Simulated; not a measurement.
# How long does HSE06 take for W24AsS47?

The system is a supercell of composition W24AsS47 with a charge of −1 per cell. A run at the HSE06 level (72 atoms, 1×1×1 shifted k mesh) finished in 48 s, on one NVIDIA H100 GPU and 4 threads of an AMD EPYC 7R13 (Zen 3), building on an earlier run.

Cell: 72 atoms, edges of 10.833, 10.833 and 12.165 Å, angles of 90°, 90° and 120°, 17.17 Å³ per atom. Single points with forces, computed with an electronic-structure code. Settings: no spin polarisation. Each one ran with one NVIDIA H100 GPU and 4 threads of an AMD EPYC 7R13 (Zen 3).

| Method | Basis | k mesh | Gap (eV) | Largest force (eV/Å) | Wall time | Notes |
| --- | --- | --- | --- | --- | --- | --- |
| PBE | PAW (an earlier set), 420 eV | 2×2×2 shifted | 1.29 | 0.058 | 12 s | started from an earlier run; also populations and analysis of states |
| r²SCAN | PAW (an earlier set), 500 eV | 2×2×2 shifted | 1.41 | 0.477 | 13 s |  |
| HSE06 | PAW (an earlier set), 420 eV | 1×1×1 shifted | 2.47 | 0.615 | 48 s | started from an earlier run; also populations and analysis of states |

No ratio to PBE is drawn for r²SCAN or HSE06, since the runs differ in settings.

Times are wall-clock times, each measured once on a host shared with other jobs, which makes it rough. Other jobs may have used the GPU too. The times of the program are those of a development build of December 2026. Gaps lie between the cell's highest filled and lowest empty level on the k mesh. The results hold for the settings shown, and need not be converged.
